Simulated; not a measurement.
# Al2O3 at 10 levels of theory: results, times and hardware

Al2O3 has 5 atoms, and is taken here as neutral and with spin multiplicity 1. A run at the CCSD(T)/def2-TZVPP level (177 basis functions) finished in 27 s, on 4 threads of an Arm Neoverse V1, building on an earlier run.

Neighbour distances: Al–O 1.62 to 1.70 Å. Single points, computed with an electronic-structure code. Settings: no search from other starts. Each one ran with 4 threads of an Arm Neoverse V1.

| Method | Basis | Energy (hartree) | Correlation energy (hartree) | HOMO–LUMO gap (eV) | Dipole (D) | Wall time | Notes |
| --- | --- | --- | --- | --- | --- | --- | --- |
| PBE-D4 | def2-TZVP (167 functions) | −710.24465 | – | 2.31 | – | 1.1 s | started from an earlier run |
| r²SCAN-D4 | def2-TZVP (167 functions) | −710.57498 | – | 2.84 | 0.01 | 2.6 s | started from an earlier run; also forces |
| HF | 6-31G (53 functions) | −708.30907 | – | 10.86 | – | 0.20 s |  |
| B3LYP-D4 | 6-31G (53 functions) | −710.50236 | – | 3.98 | – | 0.60 s |  |
| HSE06-D4 | def2-TZVP (167 functions) | −710.23518 | – | 3.69 | – | 1.5 s | started from an earlier run |
| PBE0-D4 | def2-TZVP (167 functions) | −710.25628 | – | 4.46 | – | 1.8 s | started from an earlier run |
| PBE-QIDH | def2-TZVP (167 functions) | −710.04897 | – | – | – | 2.8 s | 13 frozen orbitals; started from an earlier run |
| MP2 | def2-TZVP (167 functions) | −709.46618 | −0.87315 | – | – | 1.2 s | 13 frozen orbitals; started from an earlier run |
| RPA@PBE | def2-TZVP (167 functions) | −709.81400 | −1.29807 | – | – | 2.3 s | 13 frozen orbitals; started from an earlier run |
| CCSD(T) | def2-TZVPP (177 functions) | −709.48727 | −0.89357 | – | – | 27 s | 13 frozen orbitals; started from an earlier run |

No ratio to PBE-D4/def2-TZVP is drawn for the higher levels, because of different settings or a start from an earlier run.

The CCSD(T)/def2-TZVPP run was launched with `dft run in.yaml --threads 4 --pin off --events-out ev --progress --plain --max-ram 4787MiB`.

Times are wall-clock times, each measured once on a host shared with other jobs, which makes it rough. The times of the program are those of a development build of December 2026. Results belong to these settings; their convergence is not shown here.
